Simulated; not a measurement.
# Si3ClF: results and run times by method

Si3ClF (SMILES F[Si](Cl)=[Si]=[Si]) has 5 atoms, and is taken here as neutral and with spin multiplicity 1. A run at the r²SCAN-D4/def2-SVP level (86 basis functions) took 4.8 s, on 1 thread of an AMD EPYC (Zen 3). Every run below took under ten seconds.

Neighbour distances: Si–Cl 2.08 Å, Si–Si 2.15 to 2.19 Å, Si–F 1.64 Å. Single points, computed with an electronic-structure code. Each run used 1 thread of an AMD EPYC (Zen 3).

| Method | Basis | Energy (hartree) | HOMO–LUMO gap (eV) | Wall time | Notes |
| --- | --- | --- | --- | --- | --- |
| r²SCAN-D4 | def2-SVP (86 functions) | −1427.85367 | 1.33 | 4.8 s | no search from other starts |
| HF | STO-3G (41 functions) | −1409.24008 | – | 1.6 s |  |

No cost ratio is given, since the runs differ in settings.

The r²SCAN-D4/def2-SVP run was launched with `dft run input.yaml --threads 1 --pin off --max-ram 2610MiB --events-out events.jsonl --progress --plain --runs-dir runs`.

Times are wall-clock times, each measured once on a shared host, where other jobs can slow it. The program was a development build of December 2026, and later builds may differ in speed. Unless noted, its times include a search for a lower state from other starts. Results belong to these settings; their convergence is not shown here.
